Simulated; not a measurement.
# What PBE and RPA@PBE cost for Ga13N13H30

Ga13N13H30 has 56 atoms, and is taken here as neutral and with spin multiplicity 1. A run at the RPA@PBE/def2-SVP level (748 basis functions) took 16 s, on one NVIDIA H100 GPU and 11 threads of an AMD EPYC 7R13 (Zen 3), building on an earlier run. Every run below took under a minute.

Neighbour distances: Ga–N 1.90 to 2.02 Å, Ga–H 1.56 to 1.58 Å, N–H 1.02 to 1.03 Å. Single points, computed with an electronic-structure code. Settings: no search from other starts. Each one ran with one NVIDIA H100 GPU and 11 threads of an AMD EPYC 7R13 (Zen 3).

| Method | Basis | Energy (hartree) | Correlation energy (hartree) | HOMO–LUMO gap (eV) | Dipole (D) | Wall time | Notes |
| --- | --- | --- | --- | --- | --- | --- | --- |
| PBE-D4 | def2-SVP (748 functions) | −25745.55490 | – | 4.47 | – | 4.4 s | density fitting; started from an earlier run |
| r²SCAN-D4 | def2-TZVP (1207 functions) | −25753.71964 | – | 4.83 | 10.74 | 9.0 s | density fitting; started from an earlier run; also forces |
| HF | 6-31G (528 functions) | −25724.12764 | – | 11.86 | – | 3.0 s | density fitting |
| B3LYP-D4 | 6-31G (528 functions) | −25750.30371 | – | 5.73 | – | 4.1 s | density fitting |
| PBE0-D4 | def2-SVP (748 functions) | −25746.16002 | – | 6.57 | – | 6.0 s | density fitting; started from an earlier run |
| MP2 | def2-SVP (748 functions) | −25729.81418 | −5.15187 | – | – | 11 s | 130 frozen orbitals; started from an earlier run |
| RPA@PBE | def2-SVP (748 functions) | −25731.82801 | −7.64061 | – | – | 16 s | 130 frozen orbitals; started from an earlier run |

No ratio to PBE-D4/def2-SVP is drawn for the higher levels, because of different settings or a start from an earlier run.

The RPA@PBE/def2-SVP run was launched with `dft run in.yaml --threads 11 --pin off --events-out ev --progress --plain --max-ram 110592MiB --backend cuda --devices 0, --max-vram 75GiB`.

Times are wall-clock times, each measured once on a host shared with other jobs, which makes it rough. The program was a development build of December 2026, and later builds may differ in speed. Results belong to these settings; their convergence is not shown here.
